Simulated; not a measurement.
# How long does MP2 take for RuSi6?

RuSi6 has 7 atoms, and is taken here with a charge of −1 and with spin multiplicity 4, which need not be its ground state. A run at the MP2/def2-TZVPD level (298 basis functions) finished in 31 s, on 4 threads of an Arm Neoverse V1, building on an earlier run. Every run below took under a minute.

Neighbour distances: Ru–Si 2.27 to 2.82 Å, Si–Si 2.42 to 2.53 Å. Single points, computed with an electronic-structure code. Settings: def2-TZVPD (298 functions); unrestricted; no search from other starts; core potential; started from an earlier run. Each run used 4 threads of an Arm Neoverse V1.
- LDA: 7.0 s; energy −1825.03738 hartree
- PBE-D4: 14 s; energy −1831.23592 hartree
- r²SCAN-D4: 38 s; energy −1831.92332 hartree
- PBE0-D4: 26 s; energy −1831.29864 hartree
- MP2 (30 frozen orbitals): 31 s; energy −1828.95163 hartree, correlation energy −1.28637 hartree

No ratio to PBE-D4 is drawn for r²SCAN-D4, PBE0-D4 or MP2, because of a start from an earlier run. ⟨S²⟩ of the unrestricted determinant reaches 4.73, against 3.75 for a pure spin state.

The MP2 run was launched with `dft run in.yaml --threads 4 --pin off --events-out ev --progress --plain --max-ram 4787MiB`.

Each time is the wall time of a single run on a shared host, where other jobs can slow it. The program was a development build of December 2026, and later builds may differ in speed. Results belong to these settings; their convergence is not shown here.
